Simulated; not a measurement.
# What r²SCAN and CCSD(T) cost for SnSi2H3O

SnSi2H3O (SMILES [O-][Si]#[Sn][SiH3]) has 7 atoms, and is taken here with a charge of −1 and with spin multiplicity 1. A run at the CCSD(T)/def2-SVPD level (127 basis functions) finished in 50 s, on 2 threads of an AMD EPYC (Zen 3). Every run below took under a minute.

Neighbour distances: Sn–Si 2.43 to 2.68 Å, Si–O 1.57 Å, Si–H 1.51 Å. Single points, run with an electronic-structure code. Settings: core potential. Each one ran with 2 threads of an AMD EPYC (Zen 3).
- MP2 (def2-TZVPPD, 243 functions; 15 frozen orbitals): 23 s; energy −868.73827 hartree, correlation energy −0.83258 hartree
- CCSD(T) (def2-SVPD, 127 functions; 15 frozen orbitals): 50 s; energy −868.19322 hartree, correlation energy −0.59029 hartree

No cost ratio is given, since the runs differ in settings.

Another geometry was used too. Neighbour distances: Sn–Si 2.36 to 2.51 Å, Si–O 1.53 Å, Si–H 1.48 Å. Single point, computed with an electronic-structure code. Settings: def2-SVPD (127 functions); no search from other starts; core potential. r²SCAN-D4 took 9.4 s on 2 threads of an AMD EPYC (Zen 3). Result: energy −870.13348 hartree.

The CCSD(T)/def2-SVPD run was launched with `dft run input.yaml --threads 2 --pin off --max-ram 4350MiB --events-out events.jsonl --progress --plain --runs-dir runs`.

Times are wall-clock times, each measured once on a host shared with other jobs, which makes it rough. The times of the program are those of a development build of December 2026. Unless noted, its times include a search for a lower state from other starts. Results belong to these settings; their convergence is not shown here.
